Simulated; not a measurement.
Timings for C2H7GaS2: HF and r²SCAN

C2H7GaS2 has 12 atoms, and is taken here as neutral and with spin multiplicity 1. A run at the r²SCAN-D4/def2-SVP level (131 basis functions) needed 7.5 s, on 2 threads of an AMD EPYC (Zen 3). Every run below took under ten seconds.

Neighbour distances include: Ga–S 2.23 to 2.75 Å, Ga–C 2.04 to 2.05 Å, C–S 1.87 Å, S–H 1.33 Å. Single points, run with an electronic-structure code. Each run used 2 threads of an AMD EPYC (Zen 3).

Method     Basis                     Energy (hartree)  HOMO–LUMO gap (eV)  Wall time  Notes
r²SCAN-D4  def2-SVP (131 functions)  −2801.03722       4.81                7.5 s      no search from other starts
HF         STO-3G (53 functions)     −2766.13932       –                   1.3 s

No ratio is drawn from the two times, since the runs differ in settings.

The r²SCAN-D4/def2-SVP run was launched with:
    dft run input.yaml --threads 2 --pin off --max-ram 5220MiB --events-out events.jsonl --progress --plain --runs-dir runs

Times are wall-clock times, each measured once on a host shared with other jobs, which makes it rough. The program was a development build of December 2026, and later builds may differ in speed. Unless noted, its times include a search for a lower state from other starts. Results belong to these settings; their convergence is not shown here.
